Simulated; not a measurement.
# What PBE and PBE0 cost for C5H12N

C5H12N (SMILES C1CC[NH2+]CC1) has 18 atoms, and is taken here with a charge of +1 and with spin multiplicity 1. A geometry optimisation at the PBE0-D4/def2-TZVP level (258 basis functions) finished in 33 s, on 4 threads of an Intel Xeon Platinum 8259CL (Cascade Lake).

Neighbour distances at the start: C–N 1.52 Å, C–C 1.53 to 1.54 Å, N–H 1.04 Å, C–H 1.11 Å. Geometry optimisations, run with an electronic-structure code.

| Method | Basis | Energy (hartree) | Wall time | Hardware |
| --- | --- | --- | --- | --- |
| PBE-D4 | def2-SVP (144 functions) | −251.76665 | 17 s | 4 threads, Intel Xeon at 2.5 GHz (Skylake/Cascade Lake) |
| HF | 6-31G* (114 functions) | −250.57331 | 19 s | 4 threads, Intel Xeon at 2.5 GHz (Skylake/Cascade Lake) |
| PBE0-D4 | def2-TZVP (258 functions) | −252.07958 | 33 s | 4 threads, Intel Xeon Platinum 8259CL (Cascade Lake) |

No ratio to PBE-D4/def2-SVP is drawn for PBE0-D4/def2-TZVP, since the runs differ in hardware and settings.

The PBE0-D4/def2-TZVP run was launched with `dft run input.yaml --threads 4 --pin off --max-ram 10240MiB --backend cpu --events-out ev --progress --plain --runs-dir out`.

Each time is the wall time of a single run on a shared host, where other jobs can slow it. The program was a development build of December 2026, and later builds may differ in speed. Unless noted, its times include a search for a lower state from other starts. Results belong to these settings; their convergence is not shown here.
